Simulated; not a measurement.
# The cost of calculations on C3H7AlF3N

C3H7AlF3N (SMILES [CH3][AlH-]1[F+]C(F)(F)[CH]1N) has 15 atoms, and is taken here as neutral and with spin multiplicity 1. A run at the r²SCAN-D4/def2-SVP level (151 basis functions) finished in 9.3 s, on 2 threads of an AMD EPYC (Zen 3).

Neighbour distances include: Al–F 2.08 Å, Al–C 1.98 to 2.08 Å, C–F 1.33 to 1.43 Å, C–N 1.48 Å. Single points, computed with an electronic-structure code. Hardware for each run: 2 threads of an AMD EPYC (Zen 3).

| Method | Basis | Energy (hartree) | HOMO–LUMO gap (eV) | Wall time | Notes |
| --- | --- | --- | --- | --- | --- |
| r²SCAN-D4 | def2-SVP (151 functions) | −714.55083 | 4.44 | 9.3 s | no search from other starts |
| HF | STO-3G (51 functions) | −703.19194 | – | 1.6 s |  |

No cost ratio is given, since the runs differ in settings.

The r²SCAN-D4/def2-SVP run was launched with `dft run input.yaml --threads 2 --pin off --max-ram 5220MiB --events-out events.jsonl --progress --plain --runs-dir runs`.

Times are wall-clock times, each measured once on a shared host, where other jobs can slow it. The times of the program are those of a development build of December 2026. Unless noted, its times include a search for a lower state from other starts. The results hold for the settings shown, and need not be converged.
